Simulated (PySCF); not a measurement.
# What BHandHLYP and PBE0 cost for C5H10Si

C5H10Si (SMILES C=CC1C[SiH2]C1) has 16 atoms, and is taken here as neutral and with spin multiplicity 1. An NMR calculation at the PBE0/pcSseg-1 level (159 basis functions) took 21 s in PySCF, on 1 thread of an Arm Neoverse V1. Every run below took under a minute.

Neighbour distances: Si–C 1.91 Å, C–C 1.32 to 1.55 Å, Si–H 1.46 Å, C–H 1.08 to 1.09 Å. NMR calculations with field gradients, run with PySCF 2.14.0 (with in-house routines). Settings: density fitting. Each one ran with 1 thread of an Arm Neoverse V1.
- BHandHLYP (MINI, 44 functions): 3.6 s; mean C shielding 167.0 ppm, mean H shielding 27.60 ppm, HOMO–LUMO gap 10.62 eV
- PBE0 (pcSseg-1, 159 functions): 21 s; mean C shielding 117.6 ppm, mean H shielding 28.18 ppm, HOMO–LUMO gap 7.45 eV

No ratio is drawn from the two times, since the runs differ in settings.

Times are wall-clock times, each measured once on a shared host, where other jobs can slow it. Results belong to these settings; their convergence is not shown here.
